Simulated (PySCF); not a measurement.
# C7H5F3Se at 2 levels of theory: results, times and hardware

C7H5F3Se (SMILES C=C1C=C([SeH])C(C(F)(F)F)=C1) has 16 atoms, and is taken here as neutral and with spin multiplicity 1. A run at the PBE0/def2-SVP level (197 basis functions) took 15 s in PySCF, on 1 thread of an Arm Neoverse V2. Every run below took under a minute.

Neighbour distances include: C–Se 1.88 Å, C–F 1.34 to 1.35 Å, C–C 1.34 to 1.49 Å, Se–H 1.44 Å. Single point, run with PySCF 2.14.0 (with in-house routines). Settings: def2-SVP (197 functions); density fitting; continuum solvent, acetonitrile. PBE0 took 15 s on 1 thread of an Arm Neoverse V2. Result: energy −2969.20283 hartree, HOMO–LUMO gap 3.85 eV, dipole 3.86 D.

The geometry is the same as above. NMR calculation, computed with PySCF 2.14.0 (with in-house routines). Settings: pcSseg-1 (236 functions); density fitting; continuum solvent, acetonitrile. KT2 took 29 s on 1 thread of an Arm Neoverse V2. Result: mean C shielding 55.4 ppm, mean H shielding 25.48 ppm, HOMO–LUMO gap 2.12 eV.

Times are wall-clock times, each measured once on a shared host, where other jobs can slow it. Results belong to these settings; their convergence is not shown here.
